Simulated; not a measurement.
# EuIn: results and run times by method

The system is a periodic cell of composition EuIn. A run at the r²SCAN level (4 atoms, 8×8×4 k mesh) finished in 49 s, on 2 threads of an Arm Neoverse V2. Every run below took under five minutes.

Cell: 4 atoms, edges of 3.898, 5.619 and 7.947 Å, angles of 45°, 90° and 90°, 30.77 Å³ per atom. Single points with forces, stress, populations and fields on a grid, run with an electronic-structure code. Settings: an 8×8×4 k mesh; spin-polarised. Each run used 2 threads of an Arm Neoverse V2.
- PBE (plane waves to 420 eV with PAW; started from an earlier run; also bands on a path, DOS and Bader charges): 98 s; no gap, pressure 0.0 GPa
- r²SCAN (plane waves to 500 eV with PAW): 49 s; no gap, pressure −0.3 GPa

No cost ratio is given, since the runs differ in settings.

The r²SCAN run was launched with `dft run input.yaml --threads 2 --pin off --max-ram 2662MiB --backend cpu --events-out ev --progress --plain --runs-dir out`.

Each time is the wall time of a single run on a host shared with other jobs, which makes it rough. The times of the program are those of a development build of December 2026. With spin, its times can include a search for a lower state. The results hold for the settings shown, and need not be converged.
